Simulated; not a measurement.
# The cost of calculations on Ga2Te3

Ga2Te3 has 5 atoms, and is taken here as neutral and with spin multiplicity 1. A run at the CCSD(T)/def2-SVP level (142 basis functions) needed 37 s, on 4 threads of an AMD EPYC 7B13 (Zen 3), building on an earlier run.

Neighbour distances: Te–Te 2.98 Å, Ga–Te 2.44 to 2.78 Å, Ga–Ga 3.04 Å. Single points, run with an electronic-structure code. Settings: no search from other starts; core potential; started from an earlier run. Hardware for each run: 4 threads of an AMD EPYC 7B13 (Zen 3).

| Method | Basis | Energy (hartree) | Correlation energy (hartree) | HOMO–LUMO gap (eV) | Dipole (D) | Wall time | Notes |
| --- | --- | --- | --- | --- | --- | --- | --- |
| PBE-D4 | def2-TZVP (246 functions) | −4653.39139 | – | 1.45 | – | 3.0 s |  |
| r²SCAN-D4 | def2-TZVP (246 functions) | −4654.26527 | – | 1.68 | 0.60 | 7.5 s | also forces |
| HF | def2-TZVP (246 functions) | −4647.66223 | – | 7.06 | – | 9.0 s |  |
| PBE0-D4 | def2-TZVP (246 functions) | −4653.50890 | – | 2.96 | – | 8.5 s |  |
| r²SCAN0-D4 | def2-TZVP (246 functions) | −4654.12544 | – | 3.09 | – | 10 s |  |
| MP2 | def2-TZVP (246 functions) | −4649.48089 | −1.81858 | – | – | 10 s | 30 frozen orbitals |
| RPA@PBE | def2-TZVP (246 functions) | −4649.91928 | −2.35380 | – | – | 10 s | 30 frozen orbitals |
| CCSD(T) | def2-SVP (142 functions) | −4647.92762 | −0.79427 | – | – | 37 s | 30 frozen orbitals |

No ratio to PBE-D4/def2-TZVP is drawn for the higher levels, because of different settings or a start from an earlier run.

The CCSD(T)/def2-SVP run was launched with `dft run in.yaml --threads 4 --pin off --events-out ev --progress --plain --max-ram 4787MiB`.

Each time is the wall time of a single run on a host shared with other jobs, which makes it rough. The times of the program are those of a development build of December 2026. Results belong to these settings; their convergence is not shown here.
